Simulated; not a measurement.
What HF and r²SCAN cost for CH2FOS

CH2FOS (SMILES OS[CH]F) has 6 atoms, and is taken here as neutral and with spin multiplicity 2. A run at the r²SCAN-D4/def2-SVP level (70 basis functions) took 3.3 s, on 1 thread of an Arm Neoverse V1.

Neighbour distances include: S–O 1.66 Å, C–S 1.70 Å, C–F 1.35 Å, O–H 0.96 Å. Single points, computed with an electronic-structure code. Settings: unrestricted. Hardware for each run: 1 thread of an Arm Neoverse V1.

Method     Basis                    Energy (hartree)  Wall time  Notes
r²SCAN-D4  def2-SVP (70 functions)  −612.04914        3.3 s      no search from other starts
HF         STO-3G (26 functions)    −603.52868        0.18 s

No cost ratio is given, since the runs differ in settings.

The r²SCAN-D4/def2-SVP run was launched with:
    dft run input.yaml --threads 1 --pin off --max-ram 2610MiB --events-out events.jsonl --progress --plain --runs-dir runs

Times are wall-clock times, each measured once on a shared host, where other jobs can slow it. The times of the program are those of a development build of December 2026. Unless noted, its times include a search for a lower state from other starts. Results belong to these settings; their convergence is not shown here.
